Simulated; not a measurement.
How long does CCSD(T) take for CH3AlClGe?

CH3AlClGe (SMILES [CH3][Ge][Al+][Cl]) has 7 atoms, and is taken here with a charge of +1 and with spin multiplicity 1. A run at the CCSD(T)/def2-SVP level (97 basis functions) needed 11 s, on 1 thread of an Intel Xeon Platinum 8259CL (Cascade Lake). Every run below took under a minute.

Neighbour distances: Al–Ge 2.76 Å, Ge–C 1.98 Å, Al–Cl 2.06 Å, C–H 1.10 Å. Single points, computed with an electronic-structure code. Each run used 1 thread of an Intel Xeon Platinum 8259CL (Cascade Lake).

Method   Basis                       Energy (hartree)  Correlation energy (hartree)  Wall time  Notes
MP2      def2-TZVPP (205 functions)  −2816.87231       −0.63229                      13 s       20 frozen orbitals
CCSD(T)  def2-SVP (97 functions)     −2816.26181       −0.57373                      11 s       20 frozen orbitals

No cost ratio is given, since the runs differ in settings.

Another geometry was used too. Neighbour distances: Al–Ge 2.63 Å, Ge–C 2.01 Å, Al–Cl 1.99 Å, C–H 1.09 to 1.10 Å. Single point, run with an electronic-structure code. Settings: def2-SVP (97 functions); no search from other starts. r²SCAN-D4 took 3.3 s on 1 thread of an Intel Xeon Platinum 8259CL (Cascade Lake). Result: energy −2818.71480 hartree, HOMO–LUMO gap 1.99 eV.

The CCSD(T)/def2-SVP run was launched with:
    dft run input.yaml --threads 1 --pin off --max-ram 2610MiB --events-out events.jsonl --progress --plain --runs-dir runs

Times are wall-clock times, each measured once on a host shared with other jobs, which makes it rough. The program was a development build of December 2026, and later builds may differ in speed. Unless noted, its times include a search for a lower state from other starts. The results hold for the settings shown, and need not be converged.
